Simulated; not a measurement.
# Si15C15O: results and run times by method

The system is a supercell of composition Si15C15O with a charge of −1 per cell. A run at the HSE06 level (31 atoms, 1×1×1 shifted k mesh) took 33 s, on 8 threads of an Arm Neoverse V2, building on an earlier run. Every run below took under a minute.

Cell: 31 atoms, edges of 7.586 Å, angles of 109.5°, 10.84 Å³ per atom. Single points with forces, computed with an electronic-structure code. Settings: a 1×1×1 shifted k mesh; spin-polarised; total moment held. Each one ran with 8 threads of an Arm Neoverse V2.

| Method | Basis | Gap (eV) | Largest force (eV/Å) | Net moment (μB) | Wall time | Notes |
| --- | --- | --- | --- | --- | --- | --- |
| PBE | PAW (an earlier set), 550 eV | 0.07 | 0.013 | 1.00 | 5.2 s |  |
| r²SCAN | PAW (an earlier set), 500 eV | 0.33 | 0.209 | 1.00 | 7.9 s |  |
| HSE06 | PAW (an earlier set), 420 eV | 0.92 | 0.318 | 1.00 | 33 s | started from an earlier run; also populations, field gradients and analysis of states |

No ratio to PBE is drawn for r²SCAN or HSE06, since the runs differ in settings. At one k point in this cell, the results of HSE06 may be off.

The HSE06 run was launched with `dft run input.yaml --threads 8 --pin off --max-ram 19783MiB --backend cpu --events-out ev --progress --plain --runs-dir out`.

Times are wall-clock times, each measured once on a shared host, where other jobs can slow it. The program was a development build of December 2026, and later builds may differ in speed. With spin, its times can include a search for a lower state. Gaps lie between the cell's highest filled and lowest empty level on the k mesh. The 1×1×1 mesh is coarse, and a denser one would cost more. Results belong to these settings; their convergence is not shown here.
